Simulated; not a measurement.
# How long does PBE0 take for CH6B3F?

CH6B3F has 11 atoms, and is taken here with a charge of −1 and with spin multiplicity 2. A run at the PBE0-D3(BJ)-ATM/def2-mTZVPP level (130 basis functions) took 4.4 s, on 2 threads of an Arm Neoverse V1. Every run below took under a minute.

Neighbour distances include: B–F 1.28 Å, B–C 1.49 to 1.52 Å, B–B 1.61 Å, C–H 1.05 Å. The geometry need not be a minimum. Single point, run with an electronic-structure code. Settings: def2-mTZVPP (130 functions); unrestricted. PBE0-D3(BJ)-ATM took 4.4 s on 2 threads of an Arm Neoverse V1. Result: energy −215.92096 hartree.

Another geometry was used too. Neighbour distances include: B–F 1.17 Å, B–C 1.44 to 1.53 Å, B–B 1.77 Å, C–H 1.16 Å. No bond of normal length joins CH3B3F, H, H and H, which come within 1.41 Å. The geometry need not be a minimum. Single point, computed with an electronic-structure code. Settings: def2-mTZVP (113 functions); unrestricted. ωB97 took 11 s on 2 threads of an Arm Neoverse V1. Result: energy −215.87169 hartree.

The PBE0-D3(BJ)-ATM/def2-mTZVPP run was launched with `dft run in.yaml --threads 2 --pin off --events-out ev --progress --plain --max-ram 4352MiB`.

Times are wall-clock times, each measured once on a host shared with other jobs, which makes it rough. The times of the program are those of a development build of December 2026. Unless noted, its times include a search for a lower state from other starts. Results belong to these settings; their convergence is not shown here.
